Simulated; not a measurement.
# The cost of calculations on Mg3CdSe4

The system is a crystal of composition Mg3CdSe4. A run at the r²SCAN level (8 atoms, 6×6×6 k mesh) needed 17 s, on 2 threads of an Arm Neoverse V2.

Cell: 8 atoms, space group Pm-3m, edges of 5.542 Å, angles of 90°, 21.27 Å³ per atom. Single points with forces, stress and bands on a path, run with an electronic-structure code. Settings: a 6×6×6 k mesh; no spin polarisation. Each one ran with 2 threads of an Arm Neoverse V2.
- PBE (plane waves to 420 eV with PAW): 6.0 s; no gap, pressure 1.3 GPa
- r²SCAN (plane waves to 500 eV with PAW): 17 s; gap 0.32 eV, pressure 0.0 GPa

No cost ratio is given, since the runs differ in settings.

The r²SCAN run was launched with `dft run input.yaml --threads 2 --pin off --max-ram 3686MiB --backend cpu --events-out ev --progress --plain --runs-dir out`.

Each time is the wall time of a single run on a host shared with other jobs, which makes it rough. The program was a development build of December 2026, and later builds may differ in speed. Gaps are read on the k mesh, which can miss the band edges. Results belong to these settings; their convergence is not shown here.
